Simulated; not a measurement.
# How long does r²SCAN take for Ti23AlO47?

The system is a supercell of composition Ti23AlO47. A run at the r²SCAN level (71 atoms, 1×1×1 shifted k mesh) needed 6.5 s, on one NVIDIA GB200 GPU and 8 threads of an Arm Neoverse V2. Every run below took under a minute.

Cell: 71 atoms, edges of 9.183, 9.183 and 8.817 Å, angles of 90°, 10.47 Å³ per atom. Single point with forces, populations and analysis of states, computed with an electronic-structure code. Settings: plane waves to 500 eV with PAW; a 1×1×1 shifted k mesh; spin-polarised; symmetry off. r²SCAN took 6.5 s on one NVIDIA GB200 GPU and 8 threads of an Arm Neoverse V2. Result: gap 0.07 eV, largest force 0.240 eV/Å, net moment 1.00 μB.

Starting cell: 71 atoms, edges of 9.183, 9.183 and 8.817 Å, angles of 90°, 10.47 Å³ per atom. Its atoms' positions may differ from those above. Relaxation of the atoms, computed with an electronic-structure code. Further output: populations. Settings: plane waves to 420 eV with PAW; a 1×1×1 shifted k mesh; spin-polarised; symmetry off. PBEsol took 12 s on one NVIDIA GB200 GPU and 8 threads of an Arm Neoverse V2. Result: gap 0.06 eV, net moment 1.00 μB.

The r²SCAN run was launched with `dft run in.yaml --threads 8 --pin off --max-ram 118750MiB --runs-dir r --events-out ev --progress --plain --backend cuda --devices 0, --max-vram 170GiB`.

Each time is the wall time of a single run on a shared host, where other jobs can slow it. Other jobs may have used the GPU too. The program was a development build of December 2026, and later builds may differ in speed. With spin, its times can include a search for a lower state. Gaps lie between the cell's highest filled and lowest empty level on the k mesh. The 1×1×1 mesh is coarse, and a denser one would cost more. Results belong to these settings; their convergence is not shown here.
